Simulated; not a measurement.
What PBE and CCSD(T) cost for C2H3BS

C2H3BS has 7 atoms, and is taken here as neutral and with spin multiplicity 1. A run at the CCSD(T)/def2-TZVPP level (177 basis functions) finished in 13 s, on 2 threads of an Intel Xeon 6975P-C (Granite Rapids).

Neighbour distances include: C–S 1.81 Å, B–S 1.77 Å, C–C 1.32 Å, B–C 1.48 Å. Single points, computed with an electronic-structure code. Settings: def2-TZVPP (177 functions). Hardware for each run: 2 threads of an Intel Xeon 6975P-C (Granite Rapids).

Method     Energy (hartree)  Correlation energy (hartree)  HOMO–LUMO gap (eV)  Wall time  Notes
PBE-D4     −500.76046        –                             –                   1.1 s
r²SCAN-D4  −500.97884        –                             –                   1.9 s
B3LYP-D4   −501.10039        –                             –                   1.5 s
PBE0-D4    −500.80078        –                             4.94                1.6 s
ωB97M-V    −500.99717        –                             –                   3.4 s
CCSD(T)    −500.34770        −0.64878                      –                   13 s       8 frozen orbitals

On like hardware and at like settings, r²SCAN-D4 took about 1.7 times as long as PBE-D4, ωB97M-V about 3.0 times and CCSD(T) about 11 times.

The CCSD(T) run was launched with:
    dft run in.yaml --threads 2 --pin off --events-out ev --progress --plain --max-ram 4352MiB

Times are wall-clock times, each measured once on a host shared with other jobs, which makes it rough. The times of the program are those of a development build of December 2026. Unless noted, its times include a search for a lower state from other starts. The results hold for the settings shown, and need not be converged.
